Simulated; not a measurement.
# How long does CCSD(T) take for C2H10Si3?

C2H10Si3 (SMILES C1[SiH2]C[SiH2][SiH2]1) has 15 atoms, and is taken here as neutral and with spin multiplicity 1. A run at the CCSD(T)/def2-TZVPP level (328 basis functions) finished in 4.5 s, on one NVIDIA H100 GPU and 2 threads of an AMD EPYC 7R13 (Zen 3).

Neighbour distances: Si–Si 2.36 Å, Si–C 1.88 to 1.89 Å, Si–H 1.49 Å, C–H 1.09 to 1.10 Å. Single points, computed with an electronic-structure code. Each run used one NVIDIA H100 GPU and 2 threads of an AMD EPYC 7R13 (Zen 3).

| Method | Basis | Energy (hartree) | Correlation energy (hartree) | HOMO–LUMO gap (eV) | Dipole (D) | Wall time | Notes |
| --- | --- | --- | --- | --- | --- | --- | --- |
| PBE-D4 | def2-TZVPP (328 functions) | −950.22521 | – | 5.66 | 0.98 | 1.9 s | also forces |
| r²SCAN-D4 | def2-TZVPP (328 functions) | −950.66022 | – | 6.14 | 0.99 | 2.5 s | also forces |
| B3LYP-D4 | def2-TZVPP (328 functions) | −950.88062 | – | 7.27 | 0.93 | 2.2 s | also forces |
| PBE0-D4 | def2-TZVPP (328 functions) | −950.33308 | – | 7.59 | – | 1.7 s |  |
| ωB97X-V | def2-TZVPP (328 functions) | −950.63276 | – | 11.84 | – | 2.5 s |  |
| B2PLYP | def2-TZVPP (328 functions) | −950.33781 | – | – | – | 2.7 s | 17 frozen orbitals |
| MP2 | def2-QZVPP (624 functions) | −949.23833 | −0.77005 | – | – | 3.6 s | 17 frozen orbitals |
| CCSD(T) | def2-TZVPP (328 functions) | −949.26505 | −0.82711 | – | – | 4.5 s | 17 frozen orbitals |

No ratio to PBE-D4/def2-TZVPP is drawn for the higher levels, because of different settings or a GPU on a shared host.

The CCSD(T)/def2-TZVPP run was launched with `dft run in.yaml --threads 2 --pin off --events-out ev --progress --plain --max-ram 22528MiB --backend cuda --devices 0, --max-vram 18GiB`.

Each time is the wall time of a single run on a host shared with other jobs, which makes it rough. Other jobs may have used the GPU too. The times of the program are those of a development build of December 2026. Unless noted, its times include a search for a lower state from other starts. Results belong to these settings; their convergence is not shown here.
